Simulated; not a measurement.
# What PBE and CCSD(T) cost for Be4Te3

Be4Te3 has 7 atoms, and is taken here with a charge of +1 and with spin multiplicity 2. A run at the CCSD(T)/def2-SVP level (114 basis functions) took 1.7 min, on 4 threads of an Arm Neoverse V2, building on an earlier run. Every run below took under five minutes.

Neighbour distances: Be–Te 2.32 to 2.51 Å, Be–Be 2.34 to 2.38 Å. Single points, computed with an electronic-structure code. Settings: unrestricted; no search from other starts. Hardware for each run: 4 threads of an Arm Neoverse V2.

| Method | Basis | Energy (hartree) | Correlation energy (hartree) | Wall time | Notes |
| --- | --- | --- | --- | --- | --- |
| PBE-D4 | def2-TZVP (226 functions) | −862.89343 | – | 6.5 s | core potential; started from an earlier run; also forces |
| r²SCAN-D4 | def2-TZVP (226 functions) | −863.30431 | – | 15 s | core potential; started from an earlier run |
| HF | STO-3G (101 functions) | −19699.31145 | – | 2.5 s |  |
| B3LYP-D4 | def2-TZVP (226 functions) | −863.30181 | – | 12 s | core potential; started from an earlier run |
| PBE0-D4 | def2-TZVP (226 functions) | −862.96989 | – | 12 s | core potential; started from an earlier run |
| PBE-QIDH | def2-TZVP (226 functions) | −862.47874 | – | 16 s | 12 frozen orbitals; core potential; started from an earlier run |
| MP2 | def2-TZVP (226 functions) | −861.15988 | −1.65023 | 11 s | 12 frozen orbitals; core potential; started from an earlier run |
| CCSD(T) | def2-SVP (114 functions) | −859.91184 | −0.50603 | 1.7 min | 12 frozen orbitals; core potential; started from an earlier run |

No ratio to PBE-D4/def2-TZVP is drawn for the higher levels, since the runs differ in settings.

The CCSD(T)/def2-SVP run was launched with `dft run in.yaml --threads 4 --pin off --events-out ev --progress --plain --max-ram 4787MiB`.

Times are wall-clock times, each measured once on a host shared with other jobs, which makes it rough. The program was a development build of December 2026, and later builds may differ in speed. Results belong to these settings; their convergence is not shown here.
